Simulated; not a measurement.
What PBE and CCSD(T) cost for KPH3

KPH3 has 5 atoms, and is taken here with a charge of +1 and with spin multiplicity 1. A run at the CCSD(T)/def2-TZVPPD level (135 basis functions) finished in 3.8 s, on 2 threads of an Intel Xeon 6975P-C (Granite Rapids). Every run below took under ten seconds.

Neighbour distances: K–P 3.34 Å, P–H 1.41 Å. Single points, run with an electronic-structure code. Each one ran with 2 threads of an Intel Xeon 6975P-C (Granite Rapids).

Method     Basis                        Energy (hartree)  Correlation energy (hartree)  HOMO–LUMO gap (eV)  Wall time  Notes
PBE-D4     def2-TZVPPD (135 functions)  −942.53168        –                             –                   0.95 s
revPBE-D4  def2-TZVPPD (135 functions)  −942.75723        –                             –                   0.95 s
B97M-V     def2-TZVPPD (135 functions)  −942.67707        –                             –                   3.7 s
r²SCAN-D4  def2-TZVPPD (135 functions)  −942.85314        –                             –                   1.6 s
HF         STO-3G (25 functions)        −931.68399        –                             –                   0.10 s
B3LYP-D4   def2-TZVPPD (135 functions)  −942.95824        –                             –                   1.3 s
HSE06-D4   def2-TZVPPD (135 functions)  −942.59931        –                             –                   1.1 s
PBE0-D4    def2-TZVPPD (135 functions)  −942.61514        –                             7.27                0.95 s
B2PLYP     def2-TZVPPD (135 functions)  −942.64101        –                             –                   1.6 s      10 frozen orbitals
MP2        def2-QZVPPD (245 functions)  −941.91086        −0.38253                      –                   3.5 s      10 frozen orbitals
CCSD(T)    def2-TZVPPD (135 functions)  −941.87760        −0.37072                      –                   3.8 s      10 frozen orbitals

At the same numerical settings on the same kind of machine, HSE06-D4/def2-TZVPPD took about 0.30 times as long as B97M-V/def2-TZVPPD, B2PLYP/def2-TZVPPD about 0.44 times and CCSD(T)/def2-TZVPPD about as long. A ratio under one can come from fewer iterations or a quieter host. No ratio to B97M-V/def2-TZVPPD is drawn for PBE0-D4/def2-TZVPPD or MP2/def2-QZVPPD, because of different settings or a very short run.

The CCSD(T)/def2-TZVPPD run was launched with:
    dft run in.yaml --threads 2 --pin off --events-out ev --progress --plain --max-ram 5222MiB

Each time is the wall time of a single run on a host shared with other jobs, which makes it rough. The times of the program are those of a development build of December 2026. Unless noted, its times include a search for a lower state from other starts. The results hold for the settings shown, and need not be converged.
